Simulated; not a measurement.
# Rb3Sr3Pb2: results and run times by method

The system is a crystal of composition Rb3Sr3Pb2. A run at the r²SCAN level (8 atoms, 6×6×6 k mesh) finished in 2.1 min, on 1 thread of an Arm Neoverse V2. Every run below took under five minutes.

Cell: 8 atoms, space group P-6m2, edges of 8.187, 8.187 and 6.296 Å, angles of 90°, 90° and 120°, 45.69 Å³ per atom. Single points with forces and stress, computed with an electronic-structure code. Settings: a 6×6×6 k mesh; no spin polarisation. Hardware for each run: 1 thread of an Arm Neoverse V2.

| Method | Basis | Gap (eV) | Pressure (GPa) | Largest force (eV/Å) | Wall time | Notes |
| --- | --- | --- | --- | --- | --- | --- |
| PBE | PAW, 420 eV | none | 0.0 | 0.009 | 3.7 min | also DOS and populations |
| r²SCAN | PAW, 500 eV | none | −0.5 | 0.053 | 2.1 min |  |

No cost ratio is given, since the runs differ in settings.

The r²SCAN run was launched with `dft run input.yaml --threads 1 --pin off --max-ram 2560MiB --backend cpu --events-out ev --progress --plain --runs-dir out`.

Each time is the wall time of a single run on a host shared with other jobs, which makes it rough. The program was a development build of December 2026, and later builds may differ in speed. The results hold for the settings shown, and need not be converged.
